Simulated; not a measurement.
# C5H6Cl2O: results and run times by method

C5H6Cl2O (SMILES CC(C=O)=C(Cl)CCl) has 14 atoms, and is taken here as neutral and with spin multiplicity 1. A run at the CCSD(T)/def2-SVP level (150 basis functions) finished in 48 s, on 4 threads of an Arm Neoverse V1.

Neighbour distances: C–Cl 1.75 to 1.81 Å, C–O 1.21 Å, C–C 1.36 to 1.50 Å, C–H 1.09 to 1.11 Å. Single points, computed with an electronic-structure code. Each run used 4 threads of an Arm Neoverse V1.

| Method | Basis | Energy (hartree) | Correlation energy (hartree) | Wall time | Notes |
| --- | --- | --- | --- | --- | --- |
| MP2 | def2-TZVPP (354 functions) | −1188.21720 | −1.42791 | 16 s | 16 frozen orbitals |
| CCSD(T) | def2-SVP (150 functions) | −1187.39766 | −1.23073 | 48 s | 16 frozen orbitals |

No cost ratio is given, since the runs differ in settings.

Another geometry was used too. Neighbour distances: C–Cl 1.73 to 1.80 Å, C–O 1.20 Å, C–C 1.35 to 1.50 Å, C–H 1.08 to 1.10 Å. Single point, computed with an electronic-structure code. Settings: def2-SVP (150 functions); no search from other starts. r²SCAN-D4 took 2.7 s on 4 threads of an Arm Neoverse V1. Result: energy −1189.04296 hartree.

The CCSD(T)/def2-SVP run was launched with `dft run input.yaml --threads 4 --pin off --max-ram 7830MiB --events-out events.jsonl --progress --plain --runs-dir runs`.

Each time is the wall time of a single run on a shared host, where other jobs can slow it. The times of the program are those of a development build of December 2026. Unless noted, its times include a search for a lower state from other starts. The results hold for the settings shown, and need not be converged.
